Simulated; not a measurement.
# Timings for C2H2Al2B: HF and r²SCAN

C2H2Al2B (SMILES [C-]1=[C]2[AlH][B]2[AlH]1) has 7 atoms, and is taken here with a charge of −1 and with spin multiplicity 1. A run at the r²SCAN-D4/def2-SVPD level (124 basis functions) took 3.0 s, on 2 threads of an Arm Neoverse V1. Every run below took under ten seconds.

Neighbour distances include: Al–C 1.95 to 2.01 Å, Al–B 2.02 Å, C–C 1.30 Å, B–C 1.70 Å. Single points, computed with an electronic-structure code. Each one ran with 2 threads of an Arm Neoverse V1.
- r²SCAN-D4 (def2-SVPD, 124 functions; no search from other starts): 3.0 s; energy −586.57973 hartree
- HF (STO-3G, 35 functions): 0.20 s; energy −577.76709 hartree

No ratio is drawn from the two times, since the runs differ in settings.

The r²SCAN-D4/def2-SVPD run was launched with `dft run input.yaml --threads 2 --pin off --max-ram 4350MiB --events-out events.jsonl --progress --plain --runs-dir runs`.

Times are wall-clock times, each measured once on a shared host, where other jobs can slow it. The times of the program are those of a development build of December 2026. Unless noted, its times include a search for a lower state from other starts. Results belong to these settings; their convergence is not shown here.
